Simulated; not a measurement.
The cost of calculations on Sn3Bi

The system is a crystal of composition Sn3Bi. A relaxation of cell and atoms at the r²SCAN level (4 atoms, 14×14×14 k mesh) finished in 9.9 min, on 1 thread of an Arm Neoverse V2.

Starting cell: 4 atoms, space group I4/mmm, edges of 6.242 Å, angles of 135.7°, 135.7° and 64.4°, 29.21 Å³ per atom. Relaxations of cell and atoms, run with an electronic-structure code. Settings: no spin polarisation.

Method  Basis        k mesh    Relaxed volume (Å³/atom)  Gap (eV)  Wall time  Hardware                                        Notes
PBE     PAW, 420 eV  14×14×14  29.20                     none      2.5 min    1 thread, Intel Xeon 6975P-C (Granite Rapids)
PBEsol  PAW, 420 eV  12×12×12  27.63                     none      5.9 min    1 thread, Intel Xeon Platinum 8375C (Ice Lake)  also fields on a grid
r²SCAN  PAW, 500 eV  14×14×14  28.60                     none      9.9 min    1 thread, Arm Neoverse V2

No ratio to PBE is drawn for r²SCAN, since the runs differ in hardware and settings.

The r²SCAN run was launched with:
    dft run input.yaml --threads 1 --pin off --max-ram 3072MiB --backend cpu --events-out ev --progress --plain --runs-dir out

Each time is the wall time of a single run on a host shared with other jobs, which makes it rough. The times of the program are those of a development build of December 2026. Results belong to these settings; their convergence is not shown here.
